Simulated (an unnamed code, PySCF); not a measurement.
C3H9BO at 10 levels of theory: results, times and hardware

C3H9BO (SMILES CB(C)CO) has 14 atoms, and is taken here as neutral and with spin multiplicity 1. A run at the CCSD(T)/def2-TZVPP level (281 basis functions) needed 6.5 min in the unnamed code, on 4 threads of an Arm Neoverse N1.

Neighbour distances: C–O 1.42 Å, B–C 1.57 Å, O–H 0.96 Å, C–H 1.09 to 1.11 Å. Single points, run with the unnamed code. Each one ran with 4 threads of an Arm Neoverse N1.

Method     Basis                       Energy (hartree)  Correlation energy (hartree)  HOMO–LUMO gap (eV)  Dipole (D)  Wall time  Notes
PBE-D4     def2-TZVPP (281 functions)  −219.60956        –                             4.50                1.79        4.4 s      also forces
r²SCAN-D4  def2-TZVPP (281 functions)  −219.76944        –                             5.24                1.86        8.0 s      also forces
PBE0-D4    def2-TZVPP (281 functions)  −219.63995        –                             7.14                –           4.8 s
ωB97M-V    def2-TZVPP (281 functions)  −219.78731        –                             11.56               1.90        20 s       also forces
ωB97X-V    def2-TZVPP (281 functions)  −219.83476        –                             11.87               –           13 s
B2PLYP     def2-TZVPP (281 functions)  −219.70452        –                             –                   –           9.5 s      5 frozen orbitals
MP2        def2-QZVPP (555 functions)  −219.41992        −0.93024                      –                   –           49 s       5 frozen orbitals
CCSD(T)    def2-TZVPP (281 functions)  −219.43408        −0.95492                      –                   –           6.5 min    5 frozen orbitals

With matching settings and hardware, r²SCAN-D4/def2-TZVPP took about 1.8 times as long as PBE-D4/def2-TZVPP, and ωB97M-V/def2-TZVPP about 4.5 times. No ratio to PBE-D4/def2-TZVPP is drawn for the other higher levels, since the runs differ in settings.

Another geometry was used too. Neighbour distances: C–O 1.40 Å, B–C 1.56 to 1.57 Å, O–H 0.96 Å, C–H 1.10 to 1.12 Å. NMR calculations, computed with PySCF 2.14.0 (with in-house routines). Settings: pcSseg-1 (130 functions); density fitting. Each run used 1 thread of an Arm Neoverse V1.

Method  Mean C shielding (ppm)  Mean H shielding (ppm)  HOMO–LUMO gap (eV)
PBE     148.2                   29.64                   4.81
B3LYP   148.6                   29.91                   7.05

The CCSD(T)/def2-TZVPP run was launched with:
    dft run in.yaml --threads 4 --pin off --events-out ev --progress --plain --max-ram 10444MiB

Times are wall-clock times, each measured once on a shared host, where other jobs can slow it. The unnamed code was a development build of December 2026, and later builds may differ in speed. Unless noted, its times include a search for a lower state from other starts. Results belong to these settings; their convergence is not shown here.
